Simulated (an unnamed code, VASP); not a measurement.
# NaAuH4O2Br4 at 2 levels of theory: results, times and hardware

The system is a periodic cell of composition NaAuH4O2Br4. A run at the r²SCAN level (48 atoms, 2×3×3 k mesh) took 5.8 min in VASP, on one NVIDIA H100 GPU and 4 MPI ranks on an AMD EPYC 7R13 (Zen 3).

Cell: 48 atoms, space group Pnma, edges of 13.320, 7.253 and 9.420 Å, angles of 90°, 18.96 Å³ per atom. Single point with forces, stress and field gradients, run with VASP 6.6.1. Settings: plane waves to 580 eV with PAW (Au, Br, H, Na_pv, O); a 2×3×3 k mesh; no spin polarisation. r²SCAN took 5.8 min on one NVIDIA H100 GPU and 4 MPI ranks on an AMD EPYC 7R13 (Zen 3). Result: gap 1.09 eV, pressure −0.9 GPa, largest force 0.345 eV/Å.

The time of r²SCAN includes a first step with PBE, which took 2.3 min. A busy host probably lengthened the run of r²SCAN.

Starting cell: 48 atoms, space group Pnma, edges of 13.320, 7.253 and 9.420 Å, angles of 90°, 18.96 Å³ per atom. Relaxation of the atoms, run with the unnamed code. Further output: populations and field gradients. Settings: plane waves to 420 eV with PAW; a 2×3×3 k mesh; no spin polarisation. PBE result: gap 0.93 eV.

Each step of the r²SCAN run was launched with `mpirun -np 4 vasp_std > vasp.out`.

Times are wall-clock times, each measured once on a host shared with other jobs, which makes it rough. Other jobs may have used the GPU too. Gaps are read on the k mesh, which can miss the band edges. Results belong to these settings; their convergence is not shown here.
